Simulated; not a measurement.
# What HF and r²SCAN cost for C3H7LiSn

C3H7LiSn has 12 atoms, and is taken here as neutral and with spin multiplicity 1. A run at the r²SCAN-D4/def2-SVP level (112 basis functions) finished in 3.6 s, on 2 threads of an Arm Neoverse V1.

Neighbour distances include: Sn–C 2.23 to 2.24 Å, Li–Sn 3.16 Å, C–C 1.33 Å, Li–C 2.28 to 2.43 Å. Single points, run with an electronic-structure code. Each one ran with 2 threads of an Arm Neoverse V1.

| Method | Basis | Energy (hartree) | Wall time | Notes |
| --- | --- | --- | --- | --- |
| r²SCAN-D4 | def2-SVP (112 functions) | −340.15499 | 3.6 s | no search from other starts; core potential |
| HF | STO-3G (54 functions) | −6086.84087 | 0.52 s |  |

No cost ratio is given, since the runs differ in settings.

The r²SCAN-D4/def2-SVP run was launched with `dft run input.yaml --threads 2 --pin off --max-ram 4350MiB --events-out events.jsonl --progress --plain --runs-dir runs`.

Times are wall-clock times, each measured once on a host shared with other jobs, which makes it rough. The program was a development build of December 2026, and later builds may differ in speed. Unless noted, its times include a search for a lower state from other starts. The results hold for the settings shown, and need not be converged.
